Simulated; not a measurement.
The cost of calculations on Hf6Ga2O15

The system is a periodic cell of composition Hf6Ga2O15. A relaxation of cell and atoms at the r²SCAN level (23 atoms, 2×4×4 k mesh) finished in 4.4 min, on 8 threads of an Intel Xeon Platinum 8375C (Ice Lake). Every run below took under five minutes.

Starting cell: 23 atoms, space group P2, edges of 10.064, 5.032 and 5.172 Å, angles of 90°, 11.39 Å³ per atom. Relaxations of cell and atoms, run with an electronic-structure code. Settings: a 2×4×4 k mesh; no spin polarisation.

Method  Basis                         Relaxed volume (Å³/atom)  Gap (eV)  Wall time  Hardware
PBE     PAW (an earlier set), 420 eV  11.73                     3.51      2.3 min    8 threads, Intel Xeon 6975P-C (Granite Rapids)
PBEsol  PAW (an earlier set), 420 eV  11.26                     3.60      2.3 min    8 threads, Intel Xeon 6975P-C (Granite Rapids)
r²SCAN  PAW (an earlier set), 500 eV  11.36                     4.29      4.4 min    8 threads, Intel Xeon Platinum 8375C (Ice Lake)

No ratio to PBE is drawn for r²SCAN, since the runs differ in hardware and settings.

The r²SCAN run was launched with:
    dft run input.yaml --threads 8 --pin off --max-ram 24576MiB --backend cpu --events-out ev --progress --plain --runs-dir out

Each time is the wall time of a single run on a host shared with other jobs, which makes it rough. The program was a development build of December 2026, and later builds may differ in speed. Gaps are read on the k mesh, which can miss the band edges. The results hold for the settings shown, and need not be converged.
